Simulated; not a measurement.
# BSiH4O: results and run times by method

BSiH4O (SMILES B[SiH2][O]) has 7 atoms, and is taken here as neutral and with spin multiplicity 2. A run at the CCSD(T)/def2-TZVPP level (160 basis functions) finished in 71 s, on 2 threads of an Arm Neoverse V2. Every run below took under five minutes.

Neighbour distances: Si–O 1.63 Å, B–Si 2.04 Å, Si–H 1.49 Å, B–H 1.19 to 1.20 Å. Single points, run with an electronic-structure code. Settings: def2-TZVPP (160 functions); unrestricted. Each one ran with 2 threads of an Arm Neoverse V2.
- PBE-D4: 3.9 s; energy −391.65666 hartree
- r²SCAN-D4: 9.0 s; energy −391.85210 hartree
- B3LYP-D4: 5.5 s; energy −391.97266 hartree
- PBE0-D4: 7.0 s; energy −391.69052 hartree
- ωB97M-V: 26 s; energy −391.86239 hartree
- CCSD(T) (7 frozen orbitals): 71 s; energy −391.28021 hartree, correlation energy −0.47147 hartree

No ratio to PBE-D4 is drawn for the higher levels, because of different settings or searches for a lower state.

The CCSD(T) run was launched with `dft run in.yaml --threads 2 --pin off --events-out ev --progress --plain --max-ram 4352MiB`.

Each time is the wall time of a single run on a shared host, where other jobs can slow it. The times of the program are those of a development build of December 2026. Unless noted, its times include a search for a lower state from other starts. Results belong to these settings; their convergence is not shown here.
